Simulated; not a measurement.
# How long does PBE0 take for B3Si?

B3Si has 4 atoms, and is taken here with a charge of +1 and with spin multiplicity 3, which need not be its ground state. A run at the PBE0-D4/def2-TZVP level (130 basis functions) finished in 3.2 s, on 4 threads of an Arm Neoverse V1. Every run below took under ten seconds.

Neighbour distances: B–Si 1.92 Å, B–B 1.54 to 1.94 Å. Single points, run with an electronic-structure code. Settings: def2-TZVP (130 functions); unrestricted; no search from other starts. Each run used 4 threads of an Arm Neoverse V1.
- PBE-D4 (started from an earlier run): 2.4 s; energy −363.23693 hartree
- r²SCAN-D4 (started from an earlier run): 6.0 s; energy −363.42134 hartree
- PBE0-D4: 3.2 s; energy −363.26655 hartree

No ratio to PBE-D4 is drawn for r²SCAN-D4 or PBE0-D4, because of different settings or a start from an earlier run.

The PBE0-D4 run was launched with `dft run in.yaml --threads 4 --pin off --events-out ev --progress --plain --max-ram 3916MiB`.

Times are wall-clock times, each measured once on a host shared with other jobs, which makes it rough. The program was a development build of December 2026, and later builds may differ in speed. Results belong to these settings; their convergence is not shown here.
